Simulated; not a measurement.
# What HF and r²SCAN cost for SnHOCl

SnHOCl has 4 atoms, and is taken here as neutral and with spin multiplicity 1. A run at the r²SCAN-D4/def2-SVP level (63 basis functions) finished in 0.99 s, on 2 threads of an Arm Neoverse V1. Every run below took under ten seconds.

Neighbour distances: Sn–Cl 2.96 Å, Sn–O 1.82 Å, Cl–H 1.27 Å. Single points, computed with an electronic-structure code. Hardware for each run: 2 threads of an Arm Neoverse V1.

| Method | Basis | Energy (hartree) | Wall time | Notes |
| --- | --- | --- | --- | --- |
| r²SCAN-D4 | def2-SVP (63 functions) | −750.12113 | 0.99 s | no search from other starts; core potential |
| HF | STO-3G (42 functions) | −6492.17598 | 0.46 s |  |

No cost ratio is given, since the runs differ in settings.

The r²SCAN-D4/def2-SVP run was launched with `dft run input.yaml --threads 2 --pin off --max-ram 4350MiB --events-out events.jsonl --progress --plain --runs-dir runs`.

Times are wall-clock times, each measured once on a host shared with other jobs, which makes it rough. The program was a development build of December 2026, and later builds may differ in speed. Unless noted, its times include a search for a lower state from other starts. Results belong to these settings; their convergence is not shown here.
